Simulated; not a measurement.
# The cost of calculations on Ca3ScSb3

The system is a crystal of composition Ca3ScSb3. A relaxation of cell and atoms at the r²SCAN+rVV10 level (7 atoms, 4×4×4 k mesh) finished in 5.8 min, on 4 threads of an Arm Neoverse N1. Every run below took under ten minutes.

Starting cell: 7 atoms, space group R3m, edges of 6.077 Å, angles of 102.4°, 29.42 Å³ per atom. Relaxation of cell and atoms, computed with an electronic-structure code. Settings: plane waves to 500 eV with PAW; a 4×4×4 k mesh; no spin polarisation. r²SCAN+rVV10 took 5.8 min on 4 threads of an Arm Neoverse N1. Result: relaxed volume 33.10 Å³/atom, no gap.

Starting cell: 7 atoms, space group R3m, edges of 6.252 Å, angles of 104.4°, 30.93 Å³ per atom. Relaxation of cell and atoms, computed with an electronic-structure code. Further output: fields on a grid. Settings: plane waves to 420 eV with PAW; a 4×4×4 k mesh; no spin polarisation. PBEsol took 51 s on 4 threads of an Arm Neoverse N1. Result: relaxed volume 29.42 Å³/atom, no gap.

The r²SCAN+rVV10 run was launched with `dft run input.yaml --threads 4 --pin off --max-ram 4608MiB --backend cpu --events-out ev --progress --plain --runs-dir out`.

Each time is the wall time of a single run on a host shared with other jobs, which makes it rough. The times of the program are those of a development build of December 2026. The results hold for the settings shown, and need not be converged.
